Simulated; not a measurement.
# The cost of calculations on C5H8GeO

C5H8GeO (SMILES C#C[C]1([GeH3])COC1) has 15 atoms, and is taken here as neutral and with spin multiplicity 1. A run at the CCSD(T)/def2-SVP level (156 basis functions) finished in 3.1 min, on 2 threads of an AMD EPYC (Zen 3). Every run below took under five minutes.

Neighbour distances include: Ge–C 1.98 Å, C–O 1.42 Å, C–C 1.21 to 1.55 Å, Ge–H 1.54 Å. Single points, computed with an electronic-structure code. Hardware for each run: 2 threads of an AMD EPYC (Zen 3).

| Method | Basis | Energy (hartree) | Correlation energy (hartree) | HOMO–LUMO gap (eV) | Dipole (D) | Wall time | Notes |
| --- | --- | --- | --- | --- | --- | --- | --- |
| PBE0 | def2-SVPD (225 functions) | −2346.42320 | – | 7.50 | 1.24 | 25 s | also forces |
| MP2 | def2-TZVPP (346 functions) | −2345.50035 | −1.29687 | – | – | 49 s | 15 frozen orbitals |
| CCSD(T) | def2-SVP (156 functions) | −2344.80004 | −1.16568 | – | – | 3.1 min | 15 frozen orbitals |

No ratio to PBE0/def2-SVPD is drawn for MP2/def2-TZVPP or CCSD(T)/def2-SVP, since the runs differ in settings.

Another geometry was used too. Neighbour distances include: Ge–C 1.99 Å, C–O 1.42 to 1.43 Å, C–C 1.20 to 1.54 Å, Ge–H 1.49 to 1.50 Å. Single point, run with an electronic-structure code. Settings: def2-SVP (156 functions); no search from other starts. r²SCAN-D4 took 7.8 s on 2 threads of an AMD EPYC (Zen 3). Result: energy −2346.81451 hartree, HOMO–LUMO gap 5.85 eV.

The CCSD(T)/def2-SVP run was launched with `dft run input.yaml --threads 2 --pin off --max-ram 5220MiB --events-out events.jsonl --progress --plain --runs-dir runs`.

Each time is the wall time of a single run on a shared host, where other jobs can slow it. The times of the program are those of a development build of December 2026. Unless noted, its times include a search for a lower state from other starts. The results hold for the settings shown, and need not be converged.
